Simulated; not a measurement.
# Timings for CH4ClSi: PBE, CCSD(T) and more

CH4ClSi has 7 atoms, and is taken here with a charge of −1 and with spin multiplicity 1. A run at the CCSD(T)/def2-TZVPPD level (204 basis functions) finished in 64 s, on 2 threads of an Arm Neoverse V1.

Neighbour distances: Si–C 1.71 Å, Cl–H 1.30 Å, Si–H 1.50 to 1.52 Å, C–H 1.10 Å. No bond of normal length joins CH3Si and HCl, which come within 2.94 Å. Single points, run with an electronic-structure code. Settings: def2-TZVPPD (204 functions). Each one ran with 2 threads of an Arm Neoverse V1.

| Method | Energy (hartree) | Correlation energy (hartree) | HOMO–LUMO gap (eV) | Wall time | Notes |
| --- | --- | --- | --- | --- | --- |
| PBE-D4 | −789.76621 | – | – | 2.1 s |  |
| r²SCAN-D4 | −790.06801 | – | – | 4.8 s |  |
| B3LYP-D4 | −790.20542 | – | – | 3.5 s |  |
| PBE0-D4 | −789.82523 | – | 3.43 | 3.2 s |  |
| ωB97M-V | −790.07305 | – | – | 11 s |  |
| CCSD(T) | −789.12929 | −0.59674 | – | 64 s | 11 frozen orbitals |

On like hardware and at like settings, r²SCAN-D4 took about 2.3 times as long as PBE-D4, ωB97M-V about 5.0 times and CCSD(T) about 30 times.

The CCSD(T) run was launched with `dft run in.yaml --threads 2 --pin off --events-out ev --progress --plain --max-ram 4352MiB`.

Times are wall-clock times, each measured once on a host shared with other jobs, which makes it rough. The times of the program are those of a development build of December 2026. Unless noted, its times include a search for a lower state from other starts. Results belong to these settings; their convergence is not shown here.
